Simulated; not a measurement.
C2H8BClO: results and run times by method

C2H8BClO has 13 atoms, and is taken here as neutral and with spin multiplicity 1. A geometry optimisation at the BHLYP-D4/def2-SVP level (114 basis functions) finished in 74 s, on 4 threads of an Arm Neoverse N1. Every run below took under five minutes.

Neighbour distances at the start include: B–O 1.39 Å, B–C 1.57 to 1.58 Å, Cl–H 1.33 Å, O–H 0.95 Å. No bond of normal length joins C2H7BO and HCl, which come within 2.21 Å. Geometry optimisation, run with an electronic-structure code. Settings: def2-SVP (114 functions). BHLYP-D4 took 74 s on 4 threads of an Arm Neoverse N1. Result: energy −641.00757 hartree, dipole 3.67 D.

Neighbour distances at the start include: B–O 1.44 Å, B–C 1.57 Å, Cl–H 1.31 Å, O–H 0.97 Å. No bond of normal length joins C2H7BO and HCl, which come within 2.26 Å. Geometry optimisation, run with an electronic-structure code. Settings: def2-SVP (114 functions). r²SCAN-D4 took 88 s on 4 threads of an Arm Neoverse N1. Result: energy −640.96571 hartree, dipole 3.94 D.

The BHLYP-D4 run was launched with:
    dft run input.yaml --threads 4 --pin off --max-ram 5120MiB --backend cpu --events-out ev --progress --plain --runs-dir out

Times are wall-clock times, each measured once on a shared host, where other jobs can slow it. The program was a development build of December 2026, and later builds may differ in speed. Unless noted, its times include a search for a lower state from other starts. The results hold for the settings shown, and need not be converged.
